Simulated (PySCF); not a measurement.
# C6H10O: results and run times by method

C6H10O (SMILES C=C1CC(OC)C1) has 17 atoms, and is taken here as neutral and with spin multiplicity 1. An NMR calculation at the PBE0/pcSseg-1 level (169 basis functions) finished in 13 s in PySCF, on 1 thread of an AMD EPYC 9R45 (Zen 5). Every run below took under a minute.

Neighbour distances: C–O 1.40 Å, C–C 1.32 to 1.55 Å, C–H 1.08 to 1.10 Å. NMR calculations with field gradients, computed with PySCF 2.14.0 (with in-house routines). Settings: density fitting. Each run used 1 thread of an AMD EPYC 9R45 (Zen 5).

| Method | Basis | Mean C shielding (ppm) | Mean H shielding (ppm) | HOMO–LUMO gap (eV) | Wall time | Notes |
| --- | --- | --- | --- | --- | --- | --- |
| PBE | Sadlej pVTZ (258 functions) | 113.3 | 28.10 | 4.86 | 54 s | also a triplet excitation |
| PBE0 | pcSseg-1 (169 functions) | 107.2 | 28.11 | 7.37 | 13 s |  |

No ratio is drawn from the two times, since the runs differ in settings.

Each time is the wall time of a single run on a shared host, where other jobs can slow it. The results hold for the settings shown, and need not be converged.
